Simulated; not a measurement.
# What r²SCAN and CCSD(T) cost for C4H3ClN2S

C4H3ClN2S (SMILES C=Nc1ncsc1Cl) has 11 atoms, and is taken here as neutral and with spin multiplicity 1. A run at the CCSD(T)/def2-SVP level (135 basis functions) needed 19 s, on 4 threads of an Arm Neoverse V2.

Neighbour distances include: C–Cl 1.70 Å, C–S 1.73 to 1.75 Å, C–N 1.28 to 1.38 Å, C–C 1.39 Å. Single points, run with an electronic-structure code. Each one ran with 4 threads of an Arm Neoverse V2.

| Method | Basis | Energy (hartree) | Correlation energy (hartree) | Wall time | Notes |
| --- | --- | --- | --- | --- | --- |
| MP2 | def2-TZVPP (312 functions) | −1120.59636 | −1.38354 | 7.8 s | 16 frozen orbitals |
| CCSD(T) | def2-SVP (135 functions) | −1119.80914 | −1.19576 | 19 s | 16 frozen orbitals |

No ratio is drawn from the two times, since the runs differ in settings.

Another geometry was used too. Neighbour distances include: C–Cl 1.69 Å, C–S 1.73 to 1.74 Å, C–N 1.26 to 1.37 Å, C–C 1.38 Å. Single point, computed with an electronic-structure code. Settings: def2-SVP (135 functions); no search from other starts. r²SCAN-D4 took 1.9 s on 4 threads of an Arm Neoverse V2. Result: energy −1121.42093 hartree.

The CCSD(T)/def2-SVP run was launched with `dft run input.yaml --threads 4 --pin off --max-ram 7830MiB --events-out events.jsonl --progress --plain --runs-dir runs`.

Each time is the wall time of a single run on a host shared with other jobs, which makes it rough. The program was a development build of December 2026, and later builds may differ in speed. Unless noted, its times include a search for a lower state from other starts. Results belong to these settings; their convergence is not shown here.
